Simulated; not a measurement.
# Timings for IrF6: LDA, B3LYP and more

IrF6 (SMILES [F][Ir]([F])([F])([F])([F])[F]) has 7 atoms, and is taken here as neutral and with spin multiplicity 4, which need not be its ground state. A geometry optimisation at the B3LYP-D4/def2-TZVPP level (242 basis functions) took 62 s, on 4 threads of an AMD EPYC (Zen 3). Every run below took under five minutes.

Neighbour distances at the start: Ir–F 1.87 Å. Geometry optimisations, run with an electronic-structure code. Settings: unrestricted; core potential.
- LDA (def2-SVP, 116 functions): 7.6 s on 4 threads of an Arm Neoverse V1; energy −698.99958 hartree
- r²SCAN-D4 (def2-TZVPP, 242 functions): 98 s on 4 threads of an AMD EPYC (Zen 3); energy −703.50570 hartree
- HF (def2-SVP, 116 functions): 23 s on 4 threads of an Arm Neoverse V1; energy −699.40159 hartree
- B3LYP-D4 (def2-TZVPP, 242 functions): 62 s on 4 threads of an AMD EPYC (Zen 3); energy −703.68889 hartree
- PBE0-D4 (def2-TZVPP, 242 functions): 26 s on 4 threads of an Intel Xeon Platinum 8488C (Sapphire Rapids); energy −703.06909 hartree

No ratio to LDA/def2-SVP is drawn for r²SCAN-D4/def2-TZVPP, B3LYP-D4/def2-TZVPP or PBE0-D4/def2-TZVPP, since the runs differ in hardware and settings.

The B3LYP-D4/def2-TZVPP run was launched with `dft run input.yaml --threads 4 --pin off --max-ram 10240MiB --backend cpu --events-out ev --progress --plain --runs-dir out`.

Each time is the wall time of a single run on a shared host, where other jobs can slow it. The program was a development build of December 2026, and later builds may differ in speed. Unless noted, its times include a search for a lower state from other starts. Results belong to these settings; their convergence is not shown here.
